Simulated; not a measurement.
Ag3O: results and run times by method

Ag3O has 4 atoms, and is taken here with a charge of +1 and with spin multiplicity 3, which need not be its ground state. A run at the RPA@PBE/def2-TZVP level (151 basis functions) needed 7.0 s, on 4 threads of an Arm Neoverse V2, building on an earlier run. Every run below took under a minute.

Neighbour distances: Ag–O 2.19 Å. Single points, run with an electronic-structure code. Settings: unrestricted; no search from other starts. Each one ran with 4 threads of an Arm Neoverse V2.

Method     Basis                      Energy (hartree)  Correlation energy (hartree)  Wall time  Notes
PBE-D4     def2-TZVP (151 functions)  −515.89083        –                             3.1 s      core potential; started from an earlier run
r²SCAN-D4  def2-TZVP (151 functions)  −516.03095        –                             8.0 s      core potential; started from an earlier run
HF         STO-3G (86 functions)      −15513.48249      –                             11 s
B3LYP-D4   def2-TZVP (151 functions)  −516.08940        –                             4.8 s      core potential; started from an earlier run
LC-ωPBE    def2-TZVP (151 functions)  −515.90998        –                             8.5 s      core potential; started from an earlier run
PBE0-D4    def2-TZVP (151 functions)  −515.82564        –                             6.0 s      core potential; started from an earlier run
PBE-QIDH   def2-TZVP (151 functions)  −515.42493        –                             7.5 s      1 frozen orbital; core potential; started from an earlier run
RPA@PBE    def2-TZVP (151 functions)  −515.06162        −2.18520                      7.0 s      1 frozen orbital; core potential; started from an earlier run

No ratio to PBE-D4/def2-TZVP is drawn for the higher levels, because of a start from an earlier run. ⟨S²⟩ of the unrestricted determinant reaches 3.92, against 2.00 for a pure spin state.

The RPA@PBE/def2-TZVP run was launched with:
    dft run in.yaml --threads 4 --pin off --events-out ev --progress --plain --max-ram 3916MiB

Times are wall-clock times, each measured once on a host shared with other jobs, which makes it rough. The program was a development build of December 2026, and later builds may differ in speed. The results hold for the settings shown, and need not be converged.
